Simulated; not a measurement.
Timings for C2H4BrNO: LDA, CCSD(T) and more

C2H4BrNO (SMILES N=C(Br)CO) has 9 atoms, and is taken here as neutral and with spin multiplicity 1. A run at the CCSD(T)/def2-TZVPP level (228 basis functions) finished in 3.6 min, on 4 threads of an Arm Neoverse V1.

Neighbour distances include: C–Br 1.92 Å, C–O 1.39 Å, C–N 1.25 Å, C–C 1.50 Å. Single points, computed with an electronic-structure code. Each one ran with 4 threads of an Arm Neoverse V1.

Method     Basis                       Energy (hartree)  Correlation energy (hartree)  HOMO–LUMO gap (eV)  Dipole (D)  Wall time  Notes
LDA        def2-TZVPP (228 functions)  −2777.56970       –                             4.55                –           1.4 s
revPBE-D4  def2-TZVPP (228 functions)  −2782.56536       –                             4.68                –           2.5 s
B97M-V     def2-TZVPP (228 functions)  −2782.32909       –                             5.51                –           11 s
r²SCAN-D4  def2-TZVPP (228 functions)  −2782.69772       –                             5.23                1.40        6.0 s      also forces
BHLYP-D4   def2-TZVPP (228 functions)  −2782.69872       –                             10.13               –           3.5 s
HSE06-D4   def2-TZVPP (228 functions)  −2782.28871       –                             6.60                –           3.7 s
PBE0-D4    def2-TZVPP (228 functions)  −2782.29495       –                             7.39                –           3.3 s
B2PLYP     def2-TZVPP (228 functions)  −2782.27926       –                             –                   –           7.0 s      13 frozen orbitals
MP2        def2-QZVPP (437 functions)  −2781.33624       −1.42014                      –                   –           26 s       13 frozen orbitals
RPA@PBE    def2-TZVPP (228 functions)  −2781.40888       −1.61347                      –                   –           7.5 s      13 frozen orbitals
CCSD(T)    def2-TZVPP (228 functions)  −2780.96936       −1.11207                      –                   –           3.6 min    13 frozen orbitals

On like hardware and at like settings, B2PLYP/def2-TZVPP took about 5.2 times as long as LDA/def2-TZVPP, RPA@PBE/def2-TZVPP about 5.6 times and CCSD(T)/def2-TZVPP about 160 times. No ratio to LDA/def2-TZVPP is drawn for r²SCAN-D4/def2-TZVPP or MP2/def2-QZVPP, since the runs differ in settings.

The CCSD(T)/def2-TZVPP run was launched with:
    dft run in.yaml --threads 4 --pin off --events-out ev --progress --plain --max-ram 10444MiB

Each time is the wall time of a single run on a host shared with other jobs, which makes it rough. The times of the program are those of a development build of December 2026. Unless noted, its times include a search for a lower state from other starts. Results belong to these settings; their convergence is not shown here.
